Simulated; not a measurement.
# What HF and r²SCAN cost for C3H5GaMg

C3H5GaMg has 10 atoms, and is taken here as neutral and with spin multiplicity 1. A run at the r²SCAN-D4/def2-SVP level (117 basis functions) took 5.1 s, on 2 threads of an Intel Xeon at 2.5 GHz (Skylake/Cascade Lake). Every run below took under ten seconds.

Neighbour distances include: Ga–C 2.30 to 2.40 Å, Mg–C 2.06 to 2.63 Å, C–C 1.40 to 1.41 Å, Mg–H 1.68 Å. Single points, run with an electronic-structure code. Each one ran with 2 threads of an Intel Xeon at 2.5 GHz (Skylake/Cascade Lake).
- r²SCAN-D4 (def2-SVP, 117 functions; no search from other starts): 5.1 s; energy −2241.67254 hartree, HOMO–LUMO gap 3.40 eV
- HF (STO-3G, 47 functions): 4.2 s; energy −2212.95032 hartree

No cost ratio is given, since the runs differ in settings.

The r²SCAN-D4/def2-SVP run was launched with `dft run input.yaml --threads 2 --pin off --max-ram 4350MiB --events-out events.jsonl --progress --plain --runs-dir runs`.

Each time is the wall time of a single run on a host shared with other jobs, which makes it rough. The times of the program are those of a development build of December 2026. Unless noted, its times include a search for a lower state from other starts. Results belong to these settings; their convergence is not shown here.
